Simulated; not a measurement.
How long does CCSD(T) take for C3H4S?

C3H4S has 8 atoms, and is taken here with a charge of +1 and with spin multiplicity 2. A run at the CCSD(T)/cc-pVDZ level (80 basis functions) finished in 47 s, on 1 thread of an Intel Xeon Platinum 8488C (Sapphire Rapids). Every run below took under five minutes.

Neighbour distances: C–S 1.83 Å, C–C 1.20 to 1.45 Å, S–H 1.34 Å, C–H 1.06 to 1.09 Å. Single points, computed with an electronic-structure code. Settings: cc-pVDZ (80 functions); unrestricted. Hardware for each run: 1 thread of an Intel Xeon Platinum 8488C (Sapphire Rapids).

Method   Energy (hartree)  Correlation energy (hartree)  Wall time  Notes
PBE      −514.18019        –                             8.1 s
SVWN5    −512.03582        –                             4.5 s
r²SCAN   −514.40400        –                             16 s
HF       −513.08717        –                             12 s
B3LYP    −514.52031        –                             12 s
PBE0     −514.21668        –                             11 s
ωB97M-V  −514.41556        –                             2.2 min
B2PLYP   −514.23004        –                             32 s       8 frozen orbitals
MP2      −513.58101        −0.49385                      17 s       8 frozen orbitals
RPA@PBE  −513.88094        −0.85342                      35 s       8 frozen orbitals
CCSD(T)  −513.64508        −0.55791                      47 s       8 frozen orbitals

No ratio to PBE is drawn for the higher levels, because of different settings or searches for a lower state. MP2 gives 89 % of the correlation energy of CCSD(T).

The CCSD(T) run was launched with:
    dft run run.yaml --threads 1 --pin off --max-ram 2610MiB --events-out events.jsonl --progress --plain --runs-dir runs

Times are wall-clock times, each measured once on a shared host, where other jobs can slow it. The times of the program are those of a development build of December 2026. Unless noted, its times include a search for a lower state from other starts. The results hold for the settings shown, and need not be converged.
